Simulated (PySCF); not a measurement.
The cost of calculations on C6H3Pb

C6H3Pb has 10 atoms, and is taken here with a charge of −1 and with spin multiplicity 1. A run at the B3LYP level (125 basis functions) needed 5.6 s in PySCF, on 2 threads of an Intel Xeon 6975P-C (Granite Rapids), building on an earlier run. Every run below took under a minute.

Neighbour distances: Pb–C 2.35 Å, C–C 1.24 Å, C–H 1.08 Å. Single points with forces, computed with PySCF 2.14.0. Settings: Pb def2-SVP with ECP60, C def2-SVP, H def2-SVP (125 functions); density fitting; started from an earlier run. Each one ran with 2 threads of an Intel Xeon 6975P-C (Granite Rapids).

Method  Energy (hartree)  HOMO–LUMO gap (eV)  Wall time
BP86    −423.11371        4.63                6.0 s
M06-L   −423.05362        5.01                10 s
B3LYP   −423.03657        5.99                5.6 s
ωB97X   −422.92490        10.30               7.1 s

No ratio to BP86 is drawn for M06-L, B3LYP or ωB97X, because of a start from an earlier run.

The B3LYP run was launched with:
    OMP_NUM_THREADS=2 python run.py

Each time is the wall time of a single run on a host shared with other jobs, which makes it rough. Results belong to these settings; their convergence is not shown here.
